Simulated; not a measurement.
How long does r²SCAN take for CH7AlSSi?

CH7AlSSi has 11 atoms, and is taken here as neutral and with spin multiplicity 1. A run at the r²SCAN-D4/def2-SVP level (103 basis functions) finished in 1.9 s, on 2 threads of an Arm Neoverse V1.

Neighbour distances include: Si–S 2.27 Å, Al–S 2.45 Å, Al–Si 2.59 Å, Si–C 1.93 Å. Single points, computed with an electronic-structure code. Hardware for each run: 2 threads of an Arm Neoverse V1.

Method     Basis                     Energy (hartree)  Wall time  Notes
r²SCAN-D4  def2-SVP (103 functions)  −971.96082        1.9 s      no search from other starts
HF         STO-3G (39 functions)     −959.21233        0.16 s

No ratio is drawn from the two times, since the runs differ in settings.

The r²SCAN-D4/def2-SVP run was launched with:
    dft run input.yaml --threads 2 --pin off --max-ram 4350MiB --events-out events.jsonl --progress --plain --runs-dir runs

Times are wall-clock times, each measured once on a host shared with other jobs, which makes it rough. The times of the program are those of a development build of December 2026. Unless noted, its times include a search for a lower state from other starts. The results hold for the settings shown, and need not be converged.
